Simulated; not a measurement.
# How long does HSE06 take for Ga48CN48?

The system is a supercell of composition Ga48CN48. A run at the HSE06 level (97 atoms, 1×1×1 shifted k mesh) took 56 s, on one NVIDIA H100 GPU and 4 threads of an AMD EPYC 7R13 (Zen 3). Every run below took under a minute.

Cell: 97 atoms, edges of 11.150, 11.150 and 10.487 Å, angles of 90°, 90° and 120°, 11.64 Å³ per atom. Single points with forces, run with an electronic-structure code. Settings: a 1×1×1 shifted k mesh; no spin polarisation. Hardware for each run: one NVIDIA H100 GPU and 4 threads of an AMD EPYC 7R13 (Zen 3).
- r²SCAN (plane waves to 500 eV with PAW (an earlier set)): 3.8 s; gap 1.96 eV, largest force 0.192 eV/Å
- HSE06 (plane waves to 420 eV with PAW (an earlier set)): 56 s; gap 2.76 eV, largest force 0.274 eV/Å

No ratio is drawn from the two times, since the runs differ in settings.

Each time is the wall time of a single run on a shared host, where other jobs can slow it. Other jobs may have used the GPU too. The times of the program are those of a development build of December 2026. Gaps lie between the cell's highest filled and lowest empty level on the k mesh. The results hold for the settings shown, and need not be converged.
